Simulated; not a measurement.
Timings for WHO2Cl2F: PBE0 and MP2

WHO2Cl2F (SMILES [O]=[W]([OH])([F])([Cl])[Cl]) has 7 atoms, and is taken here as neutral and with spin multiplicity 3, which need not be its ground state. A run at the MP2/def2-TZVPP level (247 basis functions) needed 34 s, on 2 threads of an Arm Neoverse V2. Every run below took under a minute.

Neighbour distances: W–Cl 2.31 Å, W–F 1.86 Å, W–O 1.67 to 1.86 Å, O–H 0.96 Å. Single point, computed with an electronic-structure code. Settings: def2-SVPD (166 functions); unrestricted; core potential. PBE0 took 19 s on 2 threads of an Arm Neoverse V2. Result: energy −1237.47268 hartree.

Another geometry was used too. Neighbour distances: W–Cl 2.45 to 2.47 Å, W–F 1.89 Å, W–O 1.68 to 1.90 Å, O–H 0.97 Å. Single point, computed with an electronic-structure code. Settings: def2-TZVPP (247 functions); unrestricted; core potential. MP2 (13 frozen orbitals) took 34 s on 2 threads of an Arm Neoverse V2. Result: energy −1236.99405 hartree, correlation energy −1.57651 hartree.

The MP2/def2-TZVPP run was launched with:
    dft run input.yaml --threads 2 --pin off --max-ram 5220MiB --events-out events.jsonl --progress --plain --runs-dir runs

Times are wall-clock times, each measured once on a host shared with other jobs, which makes it rough. The program was a development build of December 2026, and later builds may differ in speed. Unless noted, its times include a search for a lower state from other starts. Results belong to these settings; their convergence is not shown here.
